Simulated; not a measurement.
# The cost of calculations on WB

WB has 2 atoms, and is taken here with a charge of +1 and with spin multiplicity 7, which need not be its ground state. A run at the CCSDTQ/def2-SVP level (46 basis functions) needed 29 s, on one NVIDIA H100 GPU and 2 threads of an AMD EPYC 7R13 (Zen 3).

Neighbour distances: W–B 2.06 Å. Single points, computed with an electronic-structure code. Settings: core potential.

| Method | Basis | Energy (hartree) | Correlation energy (hartree) | Wall time | Hardware | Notes |
| --- | --- | --- | --- | --- | --- | --- |
| PBE | def2-SVP (46 functions) | −91.39459 | – | 0.91 s | 1 thread, AMD EPYC 7R13 (Zen 3) | unrestricted |
| r²SCAN | def2-SVP (46 functions) | −91.42798 | – | 1.8 s | 1 thread, AMD EPYC 7R13 (Zen 3) | unrestricted |
| HF | def2-SVP (46 functions) | −90.66470 | – | 0.39 s | 1 thread, AMD EPYC 7R13 (Zen 3) | unrestricted |
| B3LYP | def2-SVP (46 functions) | −91.41553 | – | 1.2 s | 1 thread, AMD EPYC 7R13 (Zen 3) | unrestricted |
| PBE0 | def2-SVP (46 functions) | −91.35556 | – | 1.3 s | 1 thread, AMD EPYC 7R13 (Zen 3) | unrestricted |
| ωB97M-V | def2-SVP (46 functions) | −91.28899 | – | 5.5 s | 1 thread, AMD EPYC 7R13 (Zen 3) | unrestricted |
| B2PLYP | def2-SVP (46 functions) | −91.15934 | – | 1.7 s | 1 thread, AMD EPYC 7R13 (Zen 3) | 5 frozen orbitals; unrestricted |
| RPA@PBE | def2-SVP (46 functions) | −90.89325 | −0.25186 | 1.4 s | 1 thread, AMD EPYC 7R13 (Zen 3) | 5 frozen orbitals; unrestricted |
| CCSD(T) | def2-SVP (46 functions) | −90.80299 | −0.13828 | 1.7 s | 1 thread, AMD EPYC 7R13 (Zen 3) | 5 frozen orbitals; unrestricted |
| CCSD(T) | def2-TZVPP (87 functions) | −90.87509 | −0.16741 | 4.8 s | 1 thread, AMD EPYC 7R13 (Zen 3) | 5 frozen orbitals; unrestricted |
| CCSDT(Q) | def2-SVP (46 functions) | −90.80451 | −0.13980 | 10 s | 1 thread, AMD EPYC 7R13 (Zen 3) | 5 frozen orbitals; unrestricted |
| CCSDTQ | def2-SVP (46 functions) | −90.80144 | −0.14437 | 29 s | 1 × NVIDIA H100 + 2 threads, AMD EPYC 7R13 (Zen 3) | 5 frozen orbitals; restricted open-shell |

No ratio to PBE/def2-SVP is drawn for the higher levels, because of different hardware or settings or searches for a lower state. CCSDT(Q)/def2-SVP lies 1.52 millihartree below CCSD(T)/def2-SVP. The T1 diagnostic reaches 0.048, so coupled cluster is less dependable here than usual.

The CCSDTQ/def2-SVP run was launched with `dft run in.yaml --threads 2 --pin off --events-out ev --progress --plain --max-ram 24576MiB --backend cuda --devices 0, --max-vram 18GiB`.

Times are wall-clock times, each measured once on a shared host, where other jobs can slow it. Other jobs may have used the GPU too. The program was a development build of December 2026, and later builds may differ in speed. Unless noted, its times include a search for a lower state from other starts. The results hold for the settings shown, and need not be converged.
